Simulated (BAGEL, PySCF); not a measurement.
# What HF and PBE0 cost for B2AsH4F

B2AsH4F (SMILES B[AsH]BF) has 8 atoms, and is taken here as neutral and with spin multiplicity 1. An NMR calculation at the PBE0/pcSseg-1 level (112 basis functions) finished in 19 s in PySCF, on 1 thread of an Arm Neoverse N1. Every run below took under a minute.

Neighbour distances: B–As 1.95 to 1.97 Å, B–F 1.32 Å, As–H 1.51 Å, B–H 1.17 to 1.18 Å. NMR calculation with field gradients and fields on a grid, run with PySCF 2.14.0 (with in-house routines). Settings: pcSseg-1 (112 functions); density fitting. PBE0 took 19 s on 1 thread of an Arm Neoverse N1. Result: mean H shielding 24.25 ppm, HOMO–LUMO gap 5.68 eV.

Neighbour distances: B–As 1.95 to 1.97 Å, B–F 1.32 Å, As–H 1.51 Å, B–H 1.17 to 1.18 Å. Single point, run with BAGEL 1.2.2. Settings: cc-pVDZ (89 functions); density fitting with qzvpp-jkfit. HF took 2.2 s on 1 thread of an Intel Xeon Platinum 8581C (Emerald Rapids). Result: energy −2385.33301 hartree, HOMO–LUMO gap 11.35 eV, dipole 0.73 D.

Times are wall-clock times, each measured once on a shared host, where other jobs can slow it. The results hold for the settings shown, and need not be converged.
